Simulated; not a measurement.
C2H5F3GeO: results and run times by method

C2H5F3GeO (SMILES CO[CH2][Ge]([F])([F])[F]) has 12 atoms, and is taken here as neutral and with spin multiplicity 1. A run at the r²SCAN-D4/def2-SVP level (141 basis functions) took 2.4 s, on 2 threads of an Intel Xeon Platinum 8375C (Ice Lake). Every run below took under ten seconds.

Neighbour distances: Ge–F 1.75 to 1.76 Å, Ge–C 2.11 Å, C–O 1.35 to 1.41 Å, C–H 1.09 to 1.10 Å. Single points, run with an electronic-structure code. Each run used 2 threads of an Intel Xeon Platinum 8375C (Ice Lake).

Method     Basis                     Energy (hartree)  HOMO–LUMO gap (eV)  Wall time  Notes
r²SCAN-D4  def2-SVP (141 functions)  −2530.23850       5.58                2.4 s      no search from other starts
HF         STO-3G (53 functions)     −2497.45062       –                   0.46 s

No ratio is drawn from the two times, since the runs differ in settings.

The r²SCAN-D4/def2-SVP run was launched with:
    dft run input.yaml --threads 2 --pin off --max-ram 6090MiB --events-out events.jsonl --progress --plain --runs-dir runs

Times are wall-clock times, each measured once on a host shared with other jobs, which makes it rough. The program was a development build of December 2026, and later builds may differ in speed. Unless noted, its times include a search for a lower state from other starts. The results hold for the settings shown, and need not be converged.
